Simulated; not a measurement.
# Sn2GeH6: results and run times by method

Sn2GeH6 has 9 atoms, and is taken here as neutral and with spin multiplicity 1. A run at the r²SCAN-D4/def2-SVP level (114 basis functions) finished in 1.3 s, on 2 threads of an Intel Xeon 6975P-C (Granite Rapids). Every run below took under ten seconds.

Neighbour distances: Sn–Sn 2.94 Å, Sn–Ge 2.74 to 3.05 Å, Sn–H 1.87 to 1.89 Å, Ge–H 1.77 to 1.79 Å. No bond of normal length joins Sn2GeH4, H and H, which come within 0.80 Å. Single points, run with an electronic-structure code. Each one ran with 2 threads of an Intel Xeon 6975P-C (Granite Rapids).
- r²SCAN-D4 (def2-SVP, 114 functions; no search from other starts; core potential): 1.3 s; energy −2509.03804 hartree, HOMO–LUMO gap 2.50 eV
- HF (STO-3G, 78 functions): 0.90 s; energy −13981.59965 hartree

No cost ratio is given, since the runs differ in settings.

The r²SCAN-D4/def2-SVP run was launched with `dft run input.yaml --threads 2 --pin off --max-ram 4350MiB --events-out events.jsonl --progress --plain --runs-dir runs`.

Each time is the wall time of a single run on a shared host, where other jobs can slow it. The times of the program are those of a development build of December 2026. Unless noted, its times include a search for a lower state from other starts. The results hold for the settings shown, and need not be converged.
